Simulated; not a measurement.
# TiN2: results and run times by method

TiN2 has 3 atoms, and is taken here with a charge of +1 and with spin multiplicity 2. A run at the RPA@PBE/def2-SVP level (59 basis functions) finished in 72 s, on 1 thread of an Arm Neoverse V1. Every run below took under five minutes.

Neighbour distances: Ti–N 2.09 Å, N–N 1.10 Å. Single points, run with an electronic-structure code. Settings: def2-SVP (59 functions); unrestricted. Each one ran with 1 thread of an Arm Neoverse V1.

| Method | Energy (hartree) | Correlation energy (hartree) | Wall time | Notes |
| --- | --- | --- | --- | --- |
| PBE | −958.10603 | – | 2.0 min |  |
| revPBE | −958.33067 | – | 1.7 min |  |
| r²SCAN | −958.36269 | – | 3.2 min |  |
| HF | −956.91732 | – | 16 s |  |
| B3LYP | −958.46767 | – | 78 s |  |
| PBE0 | −958.12915 | – | 85 s |  |
| ωB97M-V | −958.37353 | – | 2.8 min |  |
| B2PLYP | −958.11022 | – | 47 s | 11 frozen orbitals |
| RPA@PBE | −957.40529 | −0.56010 | 72 s | 11 frozen orbitals |

No ratio to PBE is drawn for the higher levels, because of searches for a lower state. ⟨S²⟩ of the unrestricted determinant reaches 1.78, against 0.75 for a pure spin state.

The RPA@PBE run was launched with `dft run in.yaml --threads 1 --pin off --events-out ev --progress --plain --max-ram 2393MiB`.

Each time is the wall time of a single run on a shared host, where other jobs can slow it. The times of the program are those of a development build of December 2026. Unless noted, its times include a search for a lower state from other starts. Results belong to these settings; their convergence is not shown here.
